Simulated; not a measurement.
# Timings for Be3O3: PBE, CCSD(T) and more

Be3O3 has 6 atoms, and is taken here with a charge of +1 and with spin multiplicity 2. A run at the CCSD(T)/def2-TZVPP level (150 basis functions) finished in 95 s, on 4 threads of an Arm Neoverse V2, building on an earlier run. Every run below took under five minutes.

Neighbour distances: O–O 1.53 Å, Be–O 1.49 to 1.63 Å, Be–Be 1.95 Å. Single points, computed with an electronic-structure code. Settings: unrestricted; no search from other starts; started from an earlier run. Each run used 4 threads of an Arm Neoverse V2.
- LDA (def2-TZVP, 150 functions): 0.95 s; energy −267.59694 hartree
- PBE-D4 (def2-TZVP, 150 functions; also forces): 1.9 s; energy −269.47929 hartree
- r²SCAN-D4 (def2-TZVP, 150 functions): 3.5 s; energy −269.66586 hartree
- PBE0-D4 (def2-TZVP, 150 functions): 2.0 s; energy −269.47756 hartree
- ωB97X-V (def2-TZVP, 150 functions): 14 s; energy −269.70080 hartree
- CCSD(T) (def2-TZVPP, 150 functions; 3 frozen orbitals): 95 s; energy −269.32859 hartree, correlation energy −0.91886 hartree

No ratio to PBE-D4/def2-TZVP is drawn for the higher levels, since the runs differ in settings.

The CCSD(T)/def2-TZVPP run was launched with `dft run in.yaml --threads 4 --pin off --events-out ev --progress --plain --max-ram 3916MiB`.

Each time is the wall time of a single run on a host shared with other jobs, which makes it rough. The times of the program are those of a development build of December 2026. Results belong to these settings; their convergence is not shown here.
